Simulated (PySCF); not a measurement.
# C3H11NO2Si2: results and run times by method

C3H11NO2Si2 (SMILES C=C[SiH](O)N[SiH](C)O) has 19 atoms, and is taken here as neutral and with spin multiplicity 1. An NMR calculation at the B97-2/6-31G* level (142 basis functions) finished in 34 s in PySCF, on 1 thread of an Arm Neoverse N1.

Neighbour distances include: Si–O 1.62 to 1.64 Å, Si–N 1.72 to 1.75 Å, Si–C 1.88 to 1.89 Å, C–C 1.32 Å. NMR calculation, computed with PySCF 2.14.0 (with in-house routines). Settings: 6-31G* (142 functions); density fitting. B97-2 took 34 s on 1 thread of an Arm Neoverse N1. Result: mean C shielding 110.8 ppm, mean H shielding 29.48 ppm, HOMO–LUMO gap 6.98 eV.

Another geometry was used too. Neighbour distances include: Si–O 1.60 to 1.61 Å, Si–N 1.75 Å, Si–C 1.90 to 1.91 Å, C–C 1.34 Å. Single point, run with PySCF 2.14.0 (with in-house routines). Settings: def2-SVP (175 functions); density fitting. OLYP took 40 s on 1 thread of an Arm Neoverse N1. Result: energy −904.65895 hartree, HOMO–LUMO gap 4.49 eV, dipole 1.73 D.

Each time is the wall time of a single run on a shared host, where other jobs can slow it. The results hold for the settings shown, and need not be converged.
